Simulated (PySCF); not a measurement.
# What B97-2 and PBE0 cost for GeSi9H16S

GeSi9H16S (SMILES [SiH3][Ge]12[SiH2][SiH]3[SiH2][SiH]([SiH2][Si]1(S)[SiH2]3)[SiH2]2) has 27 atoms, and is taken here as neutral and with spin multiplicity 1. An NMR calculation at the PBE0/pcSseg-1 level (361 basis functions) took 2.9 min in PySCF, on 1 thread of an Intel Xeon 6975P-C (Granite Rapids). Every run below took under five minutes.

Neighbour distances include: Ge–Si 2.37 to 2.45 Å, Si–S 2.19 Å, Si–Si 2.34 to 2.36 Å, S–H 1.32 Å. NMR calculations, run with PySCF 2.14.0 (with in-house routines). Settings: density fitting. Each one ran with 1 thread of an Intel Xeon 6975P-C (Granite Rapids).
- B97-2 (6-31G, 189 functions; continuum solvent, cyclohexane): 62 s; mean H shielding 30.06 ppm, HOMO–LUMO gap 5.52 eV
- PBE0 (pcSseg-1, 361 functions; also field gradients and fields on a grid): 2.9 min; mean H shielding 28.06 ppm, HOMO–LUMO gap 5.18 eV

No ratio is drawn from the two times, since the runs differ in settings.

Each time is the wall time of a single run on a shared host, where other jobs can slow it. The results hold for the settings shown, and need not be converged.
